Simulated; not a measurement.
Al2P: results and run times by method

Al2P has 3 atoms, and is taken here as neutral and with spin multiplicity 4, which need not be its ground state. A run at the CCSDT(Q)/cc-pVTZ level (102 basis functions) took 24 s, on one NVIDIA H100 GPU and 2 threads of an AMD EPYC 7R13 (Zen 3). Every run below took under five minutes.

Neighbour distances: Al–P 2.26 Å, Al–Al 2.67 Å. Single points, computed with an electronic-structure code.

Method    Basis                       Energy (hartree)  Correlation energy (hartree)  Dipole (D)  Wall time  Hardware                                            Notes
PBE       cc-pVTZ (102 functions)     −825.75125        –                             –           3.5 s      1 × NVIDIA H100 + 2 threads, AMD EPYC 7R13 (Zen 3)  unrestricted
r²SCAN    cc-pVTZ (102 functions)     −826.09948        –                             1.90        3.4 s      1 × NVIDIA H100 + 2 threads, AMD EPYC 7R13 (Zen 3)  unrestricted; also forces
HF        cc-pVTZ (102 functions)     −824.55585        –                             –           9.5 s      1 thread, AMD EPYC 7R13 (Zen 3)                     unrestricted
B3LYP     cc-pVTZ (102 functions)     −826.22190        –                             –           1.9 s      1 × NVIDIA H100 + 2 threads, AMD EPYC 7R13 (Zen 3)  unrestricted
PBE0      cc-pVTZ (102 functions)     −825.82086        –                             1.84        2.6 s      1 × NVIDIA H100 + 2 threads, AMD EPYC 7R13 (Zen 3)  unrestricted; also forces
r²SCAN0   cc-pVTZ (102 functions)     −826.08451        –                             –           2.9 s      1 × NVIDIA H100 + 2 threads, AMD EPYC 7R13 (Zen 3)  unrestricted
B2PLYP    cc-pVTZ (102 functions)     −825.81357        –                             –           3.2 s      1 × NVIDIA H100 + 2 threads, AMD EPYC 7R13 (Zen 3)  15 frozen orbitals; unrestricted
MP2       cc-pVDZ (54 functions)      −824.72199        −0.19393                      –           9.5 s      1 thread, AMD EPYC                                  15 frozen orbitals; unrestricted; also forces
RPA@PBE   cc-pVTZ (102 functions)     −824.97840        −0.45216                      –           6.5 s      1 × NVIDIA H100 + 2 threads, AMD EPYC 7R13 (Zen 3)  15 frozen orbitals; unrestricted
CCSD(T)   cc-pVTZ (102 functions)     −824.83785        −0.28198                      –           17 s       1 × NVIDIA H100 + 2 threads, AMD EPYC 7R13 (Zen 3)  15 frozen orbitals; unrestricted; also forces
CCSD(T)   def2-QZVPP (210 functions)  −824.86366        −0.29863                      –           2.3 min    4 threads, Arm Neoverse N1                          15 frozen orbitals; unrestricted
CCSDT     cc-pVDZ (54 functions)      −824.76181        −0.24141                      –           43 s       1 thread, AMD EPYC                                  15 frozen orbitals; restricted open-shell
CCSDT(Q)  cc-pVTZ (102 functions)     −824.84139        −0.28551                      –           24 s       1 × NVIDIA H100 + 2 threads, AMD EPYC 7R13 (Zen 3)  15 frozen orbitals; unrestricted

No ratio to PBE/cc-pVTZ is drawn for the higher levels, because of different hardware or settings or searches for a lower state. CCSDT(Q)/cc-pVTZ lies 3.54 millihartree below CCSD(T)/cc-pVTZ. The T1 diagnostic reaches 0.045, so coupled cluster is less dependable here than usual.

Another geometry was used too. Neighbour distances: Al–P 2.19 to 2.24 Å, Al–Al 2.61 Å. The geometry need not be a minimum. Single points, run with an electronic-structure code. Hardware for each run: 1 thread of an AMD EPYC.

Method          Basis                   Energy (hartree)  Wall time  Notes
PBE             cc-pVDZ (54 functions)  −825.71884        14 s       unrestricted
MRCISD+Q(11,7)  6-31G (39 functions)    −824.54734        8.5 s      frozen core; restricted open-shell

No cost ratio is given, since the runs differ in settings.

The CCSDT(Q)/cc-pVTZ run was launched with:
    dft run in.yaml --threads 2 --pin off --events-out ev --progress --plain --max-ram 24576MiB --backend cuda --devices 0, --max-vram 18GiB

Times are wall-clock times, each measured once on a host shared with other jobs, which makes it rough. Other jobs may have used the GPU too. The program was a development build of December 2026, and later builds may differ in speed. Unless noted, its times include a search for a lower state from other starts. Results belong to these settings; their convergence is not shown here.
